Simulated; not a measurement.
# The cost of calculations on C3H9AlO

C3H9AlO (SMILES CC(C)=[O+][AlH3-]) has 14 atoms, and is taken here as neutral and with spin multiplicity 1. A run at the CCSD(T)/def2-TZVPP level (292 basis functions) needed 3.9 min, on 4 threads of an Arm Neoverse V2. Every run below took under five minutes.

Neighbour distances include: Al–O 1.96 Å, C–O 1.23 Å, C–C 1.48 to 1.49 Å, Al–H 1.59 to 1.61 Å. Single points, computed with an electronic-structure code. Each one ran with 4 threads of an Arm Neoverse V2.

| Method | Basis | Energy (hartree) | Correlation energy (hartree) | HOMO–LUMO gap (eV) | Dipole (D) | Wall time | Notes |
| --- | --- | --- | --- | --- | --- | --- | --- |
| BLYP-D4 | def2-TZVPP (292 functions) | −437.41299 | – | 2.91 | – | 2.3 s |  |
| revPBE-D4 | def2-TZVPP (292 functions) | −437.38559 | – | 2.94 | – | 2.1 s |  |
| B97M-V | def2-TZVPP (292 functions) | −437.40893 | – | 3.55 | – | 9.0 s |  |
| r²SCAN-D4 | def2-TZVPP (292 functions) | −437.33489 | – | 3.37 | 6.82 | 4.8 s | also forces |
| HSE06-D4 | def2-TZVPP (292 functions) | −437.11397 | – | 4.40 | – | 3.2 s |  |
| LC-ωPBE | def2-TZVPP (292 functions) | −437.27245 | – | 10.39 | – | 2.6 s |  |
| PBE0-D4 | def2-TZVPP (292 functions) | −437.13208 | – | 5.19 | – | 3.0 s |  |
| B2PLYP | def2-TZVPP (292 functions) | −437.18935 | – | – | – | 5.5 s | 9 frozen orbitals |
| MP2 | def2-QZVPP (568 functions) | −436.62829 | −0.89472 | – | – | 27 s | 9 frozen orbitals |
| RPA@PBE | def2-TZVPP (292 functions) | −437.08374 | −1.43142 | – | – | 6.0 s | 9 frozen orbitals |
| CCSD(T) | def2-TZVPP (292 functions) | −436.64141 | −0.92456 | – | – | 3.9 min | 9 frozen orbitals |

With matching settings and hardware, B2PLYP/def2-TZVPP took about 2.4 times as long as BLYP-D4/def2-TZVPP, RPA@PBE/def2-TZVPP about 2.6 times and CCSD(T)/def2-TZVPP about 100 times. No ratio to BLYP-D4/def2-TZVPP is drawn for r²SCAN-D4/def2-TZVPP or MP2/def2-QZVPP, since the runs differ in settings.

The CCSD(T)/def2-TZVPP run was launched with `dft run in.yaml --threads 4 --pin off --events-out ev --progress --plain --max-ram 10444MiB`.

Times are wall-clock times, each measured once on a shared host, where other jobs can slow it. The times of the program are those of a development build of December 2026. Unless noted, its times include a search for a lower state from other starts. The results hold for the settings shown, and need not be converged.
